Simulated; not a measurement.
# BSiH5OF at 2 levels of theory: results, times and hardware

BSiH5OF (SMILES BF.[OH+]=[SiH2]) has 9 atoms, and is taken here with a charge of +1 and with spin multiplicity 1. A run at the r²SCAN-D4/def2-SVP level (85 basis functions) took 0.64 s, on 2 threads of an Intel Xeon 6975P-C (Granite Rapids). Every run below took under ten seconds.

Neighbour distances include: Si–O 1.57 Å, B–F 1.34 Å, Si–H 1.44 to 1.45 Å, O–H 0.96 Å. No bond of normal length joins BH2F and SiH3O, which come within 2.23 Å. Single points, computed with an electronic-structure code. Each one ran with 2 threads of an Intel Xeon 6975P-C (Granite Rapids).

| Method | Basis | Energy (hartree) | HOMO–LUMO gap (eV) | Wall time | Notes |
| --- | --- | --- | --- | --- | --- |
| r²SCAN-D4 | def2-SVP (85 functions) | −491.79596 | 5.39 | 0.64 s | no search from other starts |
| HF | STO-3G (29 functions) | −484.60456 | – | 0.10 s |  |

No cost ratio is given, since the runs differ in settings.

The r²SCAN-D4/def2-SVP run was launched with `dft run input.yaml --threads 2 --pin off --max-ram 4350MiB --events-out events.jsonl --progress --plain --runs-dir runs`.

Times are wall-clock times, each measured once on a host shared with other jobs, which makes it rough. The times of the program are those of a development build of December 2026. Unless noted, its times include a search for a lower state from other starts. The results hold for the settings shown, and need not be converged.
